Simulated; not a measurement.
What PBEsol and HSE06 cost for Ga32N31F

The system is a supercell of composition Ga32N31F with a charge of −1 per cell. A run at the HSE06 level (64 atoms, 1×1×1 shifted k mesh) needed 57 s, on one NVIDIA GB300 GPU and 8 threads of an Arm Neoverse V2. Every run below took under a minute.

Cell: 64 atoms, edges of 8.996 Å, angles of 90°, 11.38 Å³ per atom. Single point with forces, populations and analysis of states, computed with an electronic-structure code. Settings: plane waves to 420 eV with PAW; a 1×1×1 shifted k mesh; spin-polarised; symmetry off. HSE06 took 57 s on one NVIDIA GB300 GPU and 8 threads of an Arm Neoverse V2. Result: gap 0.38 eV, largest force 0.188 eV/Å, net moment 1.00 μB.

At one k point in this cell, the results of HSE06 may be off.

Starting cell: 64 atoms, edges of 8.996 Å, angles of 90°, 11.38 Å³ per atom. Its atoms' positions may differ from those above. Relaxation of the atoms, computed with an electronic-structure code. Further output: populations. Settings: plane waves to 420 eV with PAW; a 1×1×1 shifted k mesh; spin-polarised; symmetry off. PBEsol took 16 s on one NVIDIA GB300 GPU and 8 threads of an Arm Neoverse V2. Result: gap 0.05 eV, net moment 0.87 μB.

The HSE06 run was launched with:
    dft run in.yaml --threads 8 --pin off --max-ram 118750MiB --runs-dir r --events-out ev --progress --plain --backend cuda --devices 0,

Each time is the wall time of a single run on a host shared with other jobs, which makes it rough. Other jobs may have used the GPU too. The program was a development build of December 2026, and later builds may differ in speed. With spin, its times can include a search for a lower state. Gaps lie between the cell's highest filled and lowest empty level on the k mesh. The 1×1×1 mesh is coarse, and a denser one would cost more. Results belong to these settings; their convergence is not shown here.
